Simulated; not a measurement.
# Timings for Ga5Al5P10: r²SCAN and HSE06

The system is an interface cell of composition Ga5Al5P10. A run at the HSE06 level (20 atoms, 4×4×1 k mesh) finished in 58 s, on one NVIDIA H100 GPU and 4 threads of an AMD EPYC 7R13 (Zen 3). Every run below took under a minute.

Cell: 20 atoms, edges of 3.846, 3.846 and 27.336 Å, angles of 90°. Single points with forces, populations and analysis of states, run with an electronic-structure code. Settings: a 4×4×1 k mesh; no spin polarisation. Hardware for each run: one NVIDIA H100 GPU and 4 threads of an AMD EPYC 7R13 (Zen 3).
- r²SCAN (plane waves to 500 eV with PAW; also fields on a grid): 14 s; gap 1.67 eV, largest force 0.041 eV/Å
- HSE06 (plane waves to 420 eV with PAW): 58 s; gap 2.06 eV, largest force 0.087 eV/Å

No cost ratio is given, since the runs differ in settings.

The HSE06 run was launched with `dft run in.yaml --threads 4 --pin off --max-ram 61750MiB --runs-dir r --events-out ev --progress --plain --backend cuda --devices 0, --max-vram 37GiB`.

Times are wall-clock times, each measured once on a host shared with other jobs, which makes it rough. Other jobs may have used the GPU too. The program was a development build of December 2026, and later builds may differ in speed. Gaps lie between the cell's highest filled and lowest empty level on the k mesh. Results belong to these settings; their convergence is not shown here.
